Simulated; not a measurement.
# C4H10AlCl at 2 levels of theory: results, times and hardware

C4H10AlCl (SMILES CC(C)[CH2][AlH][Cl]) has 16 atoms, and is taken here as neutral and with spin multiplicity 1. A run at the r²SCAN-D4/def2-SVP level (142 basis functions) took 2.1 s, on 2 threads of an Intel Xeon Platinum 8488C (Sapphire Rapids).

Neighbour distances include: Al–Cl 2.03 Å, Al–C 2.00 Å, C–C 1.52 to 1.54 Å, Al–H 1.54 Å. Single points, run with an electronic-structure code. Each run used 2 threads of an Intel Xeon Platinum 8488C (Sapphire Rapids).
- r²SCAN-D4 (def2-SVP, 142 functions; no search from other starts): 2.1 s; energy −860.65008 hartree
- HF (STO-3G, 48 functions): 0.28 s; energy −849.16372 hartree

No cost ratio is given, since the runs differ in settings.

The r²SCAN-D4/def2-SVP run was launched with `dft run input.yaml --threads 2 --pin off --max-ram 4350MiB --events-out events.jsonl --progress --plain --runs-dir runs`.

Times are wall-clock times, each measured once on a host shared with other jobs, which makes it rough. The program was a development build of December 2026, and later builds may differ in speed. Unless noted, its times include a search for a lower state from other starts. The results hold for the settings shown, and need not be converged.
